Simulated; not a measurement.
# CH3ClSi: results and run times by method

CH3ClSi has 6 atoms, and is taken here as neutral and with spin multiplicity 1. A run at the CCSD(T)/def2-TZVPP level (157 basis functions) took 17 s, on 2 threads of an Arm Neoverse V1. Every run below took under a minute.

Neighbour distances: C–Cl 1.72 Å, Si–C 1.71 Å, Cl–H 1.35 Å, Si–H 1.47 to 1.49 Å. Single points, computed with an electronic-structure code. Settings: def2-TZVPP (157 functions). Hardware for each run: 2 threads of an Arm Neoverse V1.

| Method | Energy (hartree) | Correlation energy (hartree) | HOMO–LUMO gap (eV) | Wall time | Notes |
| --- | --- | --- | --- | --- | --- |
| PBE-D4 | −789.05280 | – | – | 1.4 s |  |
| r²SCAN-D4 | −789.35151 | – | – | 3.3 s |  |
| B3LYP-D4 | −789.47661 | – | – | 1.9 s |  |
| PBE0-D4 | −789.10888 | – | 4.99 | 1.9 s |  |
| ωB97M-V | −789.35801 | – | – | 6.5 s |  |
| CCSD(T) | −788.40268 | −0.55743 | – | 17 s | 11 frozen orbitals |

With matching settings and hardware, r²SCAN-D4 took about 2.3 times as long as PBE-D4, ωB97M-V about 4.7 times and CCSD(T) about 12 times.

The CCSD(T) run was launched with `dft run in.yaml --threads 2 --pin off --events-out ev --progress --plain --max-ram 4352MiB`.

Each time is the wall time of a single run on a shared host, where other jobs can slow it. The times of the program are those of a development build of December 2026. Unless noted, its times include a search for a lower state from other starts. The results hold for the settings shown, and need not be converged.
